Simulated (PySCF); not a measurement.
# C8H3FN2: results and run times by method

C8H3FN2 (SMILES N#Cc1ccc(F)cc1C#N) has 14 atoms, and is taken here as neutral and with spin multiplicity 1. An NMR calculation at the PBE0/6-31G* level (160 basis functions) finished in 52 s in PySCF, on 1 thread of an Arm Neoverse N1.

Neighbour distances: C–F 1.33 Å, C–N 1.15 Å, C–C 1.38 to 1.43 Å, C–H 1.08 Å. NMR calculation, run with PySCF 2.14.0 (with in-house routines). Settings: cc-pVDZ (169 functions); density fitting. CAM-B3LYP took 42 s on 1 thread of an Arm Neoverse N1. Result: mean C shielding 71.2 ppm, mean H shielding 24.24 ppm, HOMO–LUMO gap 7.93 eV.

Another geometry was used too. Neighbour distances: C–F 1.34 Å, C–N 1.14 to 1.15 Å, C–C 1.38 to 1.42 Å, C–H 1.08 Å. NMR calculation with field gradients and fields on a grid, run with PySCF 2.14.0 (with in-house routines). Settings: 6-31G* (160 functions); density fitting. PBE0 took 52 s on 1 thread of an Arm Neoverse N1. Result: mean C shielding 76.1 ppm, mean H shielding 24.93 ppm, HOMO–LUMO gap 5.72 eV.

Times are wall-clock times, each measured once on a shared host, where other jobs can slow it. Results belong to these settings; their convergence is not shown here.
